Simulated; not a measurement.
# Timings for Si3H5F2: HF and r²SCAN

Si3H5F2 (SMILES F[Si](F)([SiH2+])[SiH3]) has 10 atoms, and is taken here with a charge of +1 and with spin multiplicity 1. A run at the r²SCAN-D4/def2-SVP level (107 basis functions) took 2.8 s, on 2 threads of an Intel Xeon Platinum 8259CL (Cascade Lake).

Neighbour distances: Si–Si 2.39 Å, Si–F 1.60 to 1.61 Å, Si–H 1.46 to 1.48 Å. Single points, run with an electronic-structure code. Each run used 2 threads of an Intel Xeon Platinum 8259CL (Cascade Lake).

| Method | Basis | Energy (hartree) | HOMO–LUMO gap (eV) | Wall time | Notes |
| --- | --- | --- | --- | --- | --- |
| r²SCAN-D4 | def2-SVP (107 functions) | −1070.32594 | 2.15 | 2.8 s | no search from other starts |
| HF | STO-3G (42 functions) | −1055.62560 | – | 0.50 s |  |

No ratio is drawn from the two times, since the runs differ in settings.

The r²SCAN-D4/def2-SVP run was launched with `dft run input.yaml --threads 2 --pin off --max-ram 4350MiB --events-out events.jsonl --progress --plain --runs-dir runs`.

Times are wall-clock times, each measured once on a host shared with other jobs, which makes it rough. The program was a development build of December 2026, and later builds may differ in speed. Unless noted, its times include a search for a lower state from other starts. Results belong to these settings; their convergence is not shown here.
